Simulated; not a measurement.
# How long does CCSD(T) take for C5H5NO2?

C5H5NO2 (SMILES Cc1ncc(C=O)o1) has 13 atoms, and is taken here as neutral and with spin multiplicity 1. A run at the CCSD(T)/def2-SVP level (137 basis functions) took 82 s, on 2 threads of an Intel Xeon at 2.5 GHz (Skylake/Cascade Lake). Every run below took under five minutes.

Neighbour distances: C–O 1.21 to 1.36 Å, C–N 1.30 to 1.37 Å, C–C 1.37 to 1.48 Å, C–H 1.09 to 1.12 Å. Single points, computed with an electronic-structure code. Hardware for each run: 2 threads of an Intel Xeon at 2.5 GHz (Skylake/Cascade Lake).

| Method | Basis | Energy (hartree) | Correlation energy (hartree) | Wall time | Notes |
| --- | --- | --- | --- | --- | --- |
| MP2 | def2-TZVPP (318 functions) | −398.00420 | −1.44311 | 35 s | 8 frozen orbitals |
| CCSD(T) | def2-SVP (137 functions) | −397.35625 | −1.25351 | 82 s | 8 frozen orbitals |

No ratio is drawn from the two times, since the runs differ in settings.

Another geometry was used too. Neighbour distances: C–O 1.21 to 1.37 Å, C–N 1.30 to 1.35 Å, C–C 1.38 to 1.48 Å, C–H 1.07 to 1.11 Å. Single point, computed with an electronic-structure code. Settings: def2-SVP (137 functions); no search from other starts. r²SCAN-D4 took 4.5 s on 2 threads of an Intel Xeon at 2.5 GHz (Skylake/Cascade Lake). Result: energy −398.21293 hartree, HOMO–LUMO gap 3.53 eV.

The CCSD(T)/def2-SVP run was launched with `dft run input.yaml --threads 2 --pin off --max-ram 5220MiB --events-out events.jsonl --progress --plain --runs-dir runs`.

Each time is the wall time of a single run on a shared host, where other jobs can slow it. The times of the program are those of a development build of December 2026. Unless noted, its times include a search for a lower state from other starts. Results belong to these settings; their convergence is not shown here.
